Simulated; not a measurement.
# What PBE and PBE0 cost for W3O6

W3O6 has 9 atoms, and is taken here as neutral and with spin multiplicity 3, which need not be its ground state. A run at the PBE0-D4/def2-TZVP level (306 basis functions) finished in 43 s, on 4 threads of an Arm Neoverse V2.

Neighbour distances: W–W 2.61 to 3.26 Å, W–O 1.70 to 1.98 Å. Single points, run with an electronic-structure code. Settings: def2-TZVP (306 functions); unrestricted; no search from other starts; core potential. Hardware for each run: 4 threads of an Arm Neoverse V2.
- PBE-D4 (started from an earlier run): 12 s; energy −652.89345 hartree
- r²SCAN-D4 (started from an earlier run): 33 s; energy −653.09394 hartree
- PBE0-D4: 43 s; energy −652.65037 hartree

No ratio to PBE-D4 is drawn for r²SCAN-D4 or PBE0-D4, because of different settings or a start from an earlier run.

The PBE0-D4 run was launched with `dft run in.yaml --threads 4 --pin off --events-out ev --progress --plain --max-ram 6963MiB`.

Each time is the wall time of a single run on a host shared with other jobs, which makes it rough. The program was a development build of December 2026, and later builds may differ in speed. Results belong to these settings; their convergence is not shown here.
